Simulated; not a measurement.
# How long does CCSD(T) take for AlSiH3Cl?

AlSiH3Cl has 6 atoms, and is taken here as neutral and with spin multiplicity 2. A run at the CCSD(T)/def2-TZVPP level (168 basis functions) took 68 s, on 2 threads of an Arm Neoverse V1. Every run below took under five minutes.

Neighbour distances: Al–Si 2.38 Å, Cl–H 1.30 Å, Si–H 1.58 Å. No bond of normal length joins AlSiH2 and HCl, which come within 2.61 Å. Single points, run with an electronic-structure code. Settings: def2-TZVPP (168 functions); unrestricted. Each run used 2 threads of an Arm Neoverse V1.
- PBE-D4: 3.1 s; energy −993.42080 hartree
- r²SCAN-D4: 9.5 s; energy −993.79905 hartree
- B3LYP-D4: 4.8 s; energy −993.95689 hartree
- PBE0-D4: 5.0 s; energy −993.50277 hartree
- ωB97M-V: 16 s; energy −993.81489 hartree
- CCSD(T) (15 frozen orbitals): 68 s; energy −992.50637 hartree, correlation energy −0.45603 hartree

No ratio to PBE-D4 is drawn for the higher levels, because of different settings or searches for a lower state.

The CCSD(T) run was launched with `dft run in.yaml --threads 2 --pin off --events-out ev --progress --plain --max-ram 4352MiB`.

Times are wall-clock times, each measured once on a host shared with other jobs, which makes it rough. The program was a development build of December 2026, and later builds may differ in speed. Unless noted, its times include a search for a lower state from other starts. The results hold for the settings shown, and need not be converged.
